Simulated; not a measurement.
# Si2H3OCl: results and run times by method

Si2H3OCl (SMILES O=[SiH][SiH2]Cl) has 7 atoms, and is taken here as neutral and with spin multiplicity 1. A run at the CCSD(T)/def2-TZVPP level (199 basis functions) took 72 s, on 2 threads of an Arm Neoverse V2. Every run below took under five minutes.

Neighbour distances: Si–Cl 2.06 Å, Si–Si 2.35 Å, Si–O 1.52 Å, Si–H 1.48 to 1.49 Å. Single points, computed with an electronic-structure code. Settings: def2-TZVPP (199 functions). Hardware for each run: 2 threads of an Arm Neoverse V2.
- PBE-D4: 2.4 s; energy −1115.76386 hartree
- r²SCAN-D4: 6.0 s; energy −1116.20395 hartree
- B3LYP-D4: 3.4 s; energy −1116.39105 hartree
- PBE0-D4: 3.7 s; energy −1115.84865 hartree, HOMO–LUMO gap 5.22 eV
- ωB97M-V: 11 s; energy −1116.23295 hartree
- CCSD(T) (16 frozen orbitals): 72 s; energy −1114.81095 hartree, correlation energy −0.72950 hartree

On like hardware and at like settings, r²SCAN-D4 took about 2.5 times as long as PBE-D4, ωB97M-V about 4.6 times and CCSD(T) about 30 times.

The CCSD(T) run was launched with `dft run in.yaml --threads 2 --pin off --events-out ev --progress --plain --max-ram 4352MiB`.

Each time is the wall time of a single run on a host shared with other jobs, which makes it rough. The program was a development build of December 2026, and later builds may differ in speed. Unless noted, its times include a search for a lower state from other starts. Results belong to these settings; their convergence is not shown here.
